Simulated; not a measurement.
# Si2NHF: results and run times by method

Si2NHF (SMILES F[Si]1=[SiH][N-]1) has 5 atoms, and is taken here with a charge of −1 and with spin multiplicity 1. A run at the r²SCAN-D4/def2-SVPD level (99 basis functions) finished in 1.1 s, on 1 thread of an Intel Xeon 6975P-C (Granite Rapids). Every run below took under ten seconds.

Neighbour distances: Si–Si 2.40 Å, Si–F 1.81 Å, Si–N 1.70 to 1.71 Å, Si–H 1.58 Å. Single points, computed with an electronic-structure code. Hardware for each run: 1 thread of an Intel Xeon 6975P-C (Granite Rapids).

| Method | Basis | Energy (hartree) | HOMO–LUMO gap (eV) | Wall time | Notes |
| --- | --- | --- | --- | --- | --- |
| r²SCAN-D4 | def2-SVPD (99 functions) | −733.81598 | 2.32 | 1.1 s | no search from other starts |
| HF | STO-3G (29 functions) | −723.29873 | – | 0.10 s |  |

No ratio is drawn from the two times, since the runs differ in settings.

The r²SCAN-D4/def2-SVPD run was launched with `dft run input.yaml --threads 1 --pin off --max-ram 2610MiB --events-out events.jsonl --progress --plain --runs-dir runs`.

Each time is the wall time of a single run on a host shared with other jobs, which makes it rough. The program was a development build of December 2026, and later builds may differ in speed. Unless noted, its times include a search for a lower state from other starts. Results belong to these settings; their convergence is not shown here.
